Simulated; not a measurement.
GeSiH5OCl at 2 levels of theory: results, times and hardware

GeSiH5OCl (SMILES [SiH3][O][GeH2][Cl]) has 9 atoms, and is taken here as neutral and with spin multiplicity 3, which need not be its ground state. A run at the B3LYP5/6-31G level (72 basis functions) needed 9.0 s, on 4 threads of an Arm Neoverse V2. Every run below took under a minute.

Neighbour distances include: Ge–Cl 2.15 Å, Ge–O 1.76 Å, Si–O 1.64 Å, Ge–H 1.53 Å. Single points with forces, run with an electronic-structure code. Hardware for each run: 4 threads of an Arm Neoverse V2.

Method  Basis                      Energy (hartree)  Dipole (D)  Wall time  Notes
PBE     def2-SVPD (152 functions)  −2922.47698       1.22        20 s       restricted open-shell; scalar-relativistic
B3LYP5  6-31G (72 functions)       −2904.08451       1.93        9.0 s      unrestricted

No ratio is drawn from the two times, since the runs differ in settings.

The B3LYP5/6-31G run was launched with:
    dft run in.yaml --threads 4 --pin off --events-out ev --progress --plain --max-ram 10444MiB

Each time is the wall time of a single run on a shared host, where other jobs can slow it. The program was a development build of December 2026, and later builds may differ in speed. Unless noted, its times include a search for a lower state from other starts. The results hold for the settings shown, and need not be converged.
